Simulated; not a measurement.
# Timings for C5H4OS2: r²SCAN, CCSD(T) and more

C5H4OS2 (SMILES O=c1cc(S)ccs1) has 12 atoms, and is taken here as neutral and with spin multiplicity 1. A run at the CCSD(T)/def2-SVP level (140 basis functions) finished in 22 s, on 4 threads of an Arm Neoverse V2.

Neighbour distances include: C–S 1.72 to 1.85 Å, C–O 1.21 Å, C–C 1.36 to 1.44 Å, S–H 1.35 Å. Single points, computed with an electronic-structure code. Hardware for each run: 4 threads of an Arm Neoverse V2.

| Method | Basis | Energy (hartree) | Correlation energy (hartree) | Wall time | Notes |
| --- | --- | --- | --- | --- | --- |
| MP2 | def2-TZVPP (326 functions) | −1063.04607 | −1.36010 | 8.4 s | 16 frozen orbitals |
| CCSD(T) | def2-SVP (140 functions) | −1062.28713 | −1.18606 | 22 s | 16 frozen orbitals |

No cost ratio is given, since the runs differ in settings.

Another geometry was used too. Neighbour distances include: C–S 1.71 to 1.83 Å, C–O 1.20 Å, C–C 1.35 to 1.42 Å, S–H 1.33 Å. Single point, run with an electronic-structure code. Settings: def2-SVP (140 functions); no search from other starts. r²SCAN-D4 took 1.7 s on 4 threads of an Arm Neoverse V2. Result: energy −1063.88998 hartree.

The CCSD(T)/def2-SVP run was launched with `dft run input.yaml --threads 4 --pin off --max-ram 7830MiB --events-out events.jsonl --progress --plain --runs-dir runs`.

Each time is the wall time of a single run on a shared host, where other jobs can slow it. The times of the program are those of a development build of December 2026. Unless noted, its times include a search for a lower state from other starts. The results hold for the settings shown, and need not be converged.
